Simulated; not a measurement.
# How long does HSE06 take for CuGa15N16?

The system is a supercell of composition CuGa15N16. A run at the HSE06 level (32 atoms, 1×1×1 shifted k mesh) took 66 s, on 8 threads of an Arm Neoverse V2, building on an earlier run. Every run below took under five minutes.

Cell: 32 atoms, edges of 6.437, 6.437 and 10.487 Å, angles of 90°, 90° and 120°, 11.76 Å³ per atom. Single points with forces, run with an electronic-structure code. Settings: a 1×1×1 shifted k mesh; no spin polarisation. Each one ran with 8 threads of an Arm Neoverse V2.
- LDA (plane waves to 420 eV with PAW (an earlier set)): 3.2 s; gap 0.02 eV, largest force 0.066 eV/Å
- PBE (plane waves to 550 eV with PAW (an earlier set)): 5.2 s; gap 0.02 eV, largest force 0.013 eV/Å
- r²SCAN (plane waves to 500 eV with PAW (an earlier set)): 6.8 s; gap 0.04 eV, largest force 0.217 eV/Å
- HSE06 (plane waves to 420 eV with PAW (an earlier set); started from an earlier run; also populations and analysis of states): 66 s; gap 1.27 eV, largest force 0.281 eV/Å

No ratio to PBE is drawn for r²SCAN or HSE06, since the runs differ in settings. From LDA to HSE06 the gap goes from 0.02 to 1.27 eV. At one k point in this cell, the results of HSE06 may be off.

The HSE06 run was launched with `dft run input.yaml --threads 8 --pin off --max-ram 19783MiB --backend cpu --events-out ev --progress --plain --runs-dir out`.

Times are wall-clock times, each measured once on a shared host, where other jobs can slow it. The times of the program are those of a development build of December 2026. Gaps lie between the cell's highest filled and lowest empty level on the k mesh. The 1×1×1 mesh is coarse, and a denser one would cost more. The results hold for the settings shown, and need not be converged.
